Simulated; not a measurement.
# CuGeNH2O at 4 levels of theory: results, times and hardware

CuGeNH2O has 6 atoms, and is taken here as neutral and with spin multiplicity 1. A run at the CCSD(T)/def2-SVP level (101 basis functions) took 14 s, on 2 threads of an Arm Neoverse V2. Every run below took under a minute.

Neighbour distances include: Cu–Ge 2.38 Å, Ge–O 1.71 Å, Cu–O 1.88 Å, Cu–N 1.78 Å. Single points, computed with an electronic-structure code. Hardware for each run: 2 threads of an Arm Neoverse V2.
- PBE0 (def2-TZVPD, 197 functions; also forces): 7.2 s; energy −3848.15303 hartree, HOMO–LUMO gap 3.52 eV, dipole 3.64 D
- MP2 (def2-TZVPP, 202 functions; 16 frozen orbitals): 7.5 s; energy −3846.43978 hartree, correlation energy −1.62540 hartree
- CCSD(T) (def2-SVP, 101 functions; 16 frozen orbitals): 14 s; energy −3845.16188 hartree, correlation energy −1.01465 hartree

No ratio to PBE0/def2-TZVPD is drawn for MP2/def2-TZVPP or CCSD(T)/def2-SVP, since the runs differ in settings.

Another geometry was used too. Neighbour distances include: Cu–Ge 2.40 Å, Ge–O 1.63 Å, Cu–O 1.74 Å, Cu–N 1.75 Å. Single point, computed with an electronic-structure code. Settings: def2-SVP (101 functions); no search from other starts. r²SCAN-D4 took 1.6 s on 2 threads of an Arm Neoverse V2. Result: energy −3848.04537 hartree.

The CCSD(T)/def2-SVP run was launched with `dft run input.yaml --threads 2 --pin off --max-ram 4350MiB --events-out events.jsonl --progress --plain --runs-dir runs`.

Each time is the wall time of a single run on a shared host, where other jobs can slow it. The times of the program are those of a development build of December 2026. Unless noted, its times include a search for a lower state from other starts. The results hold for the settings shown, and need not be converged.
